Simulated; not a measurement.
How long does CCSD(T) take for AlSiH3ClF?

AlSiH3ClF (SMILES [F][AlH][SiH2]Cl) has 7 atoms, and is taken here as neutral and with spin multiplicity 1. A run at the CCSD(T)/def2-TZVPP level (199 basis functions) needed 25 s, on 2 threads of an Intel Xeon 6975P-C (Granite Rapids). Every run below took under a minute.

Neighbour distances include: Si–Cl 2.07 Å, Al–Si 2.45 Å, Al–F 1.65 Å, Si–H 1.49 Å. Single points, computed with an electronic-structure code. Each one ran with 2 threads of an Intel Xeon 6975P-C (Granite Rapids).

Method     Basis                       Energy (hartree)  Correlation energy (hartree)  HOMO–LUMO gap (eV)  Dipole (D)  Wall time  Notes
LDA        def2-TZVPP (199 functions)  −1089.59794       –                             3.81                –           1.2 s
revPBE-D4  def2-TZVPP (199 functions)  −1093.73670       –                             4.00                –           1.4 s
B97M-V     def2-TZVPP (199 functions)  −1093.67274       –                             4.30                –           5.5 s
r²SCAN-D4  def2-TZVPP (199 functions)  −1093.83349       –                             4.43                0.12        3.2 s      also forces
HSE06-D4   def2-TZVPP (199 functions)  −1093.45252       –                             5.08                –           2.9 s
LC-ωPBE    def2-TZVPP (199 functions)  −1093.60453       –                             10.46               –           2.4 s
PBE0-D4    def2-TZVPP (199 functions)  −1093.47743       –                             5.84                –           2.3 s
PBE-QIDH   def2-TZVPP (199 functions)  −1093.20591       –                             –                   –           3.9 s      16 frozen orbitals
MP2        def2-TZVPD (199 functions)  −1092.36125       −0.62633                      –                   –           6.5 s      16 frozen orbitals; also forces
RPA@PBE    def2-TZVPP (199 functions)  −1092.74890       −1.07105                      –                   –           2.8 s      16 frozen orbitals
CCSD(T)    def2-TZVPP (199 functions)  −1092.43681       −0.70256                      –                   –           25 s       16 frozen orbitals

At the same numerical settings on the same kind of machine, PBE-QIDH/def2-TZVPP took about 3.2 times as long as LDA/def2-TZVPP, RPA@PBE/def2-TZVPP about 2.3 times and CCSD(T)/def2-TZVPP about 20 times. No ratio to LDA/def2-TZVPP is drawn for r²SCAN-D4/def2-TZVPP or MP2/def2-TZVPD, since the runs differ in settings.

The CCSD(T)/def2-TZVPP run was launched with:
    dft run in.yaml --threads 2 --pin off --events-out ev --progress --plain --max-ram 4352MiB

Times are wall-clock times, each measured once on a shared host, where other jobs can slow it. The times of the program are those of a development build of December 2026. Unless noted, its times include a search for a lower state from other starts. Results belong to these settings; their convergence is not shown here.
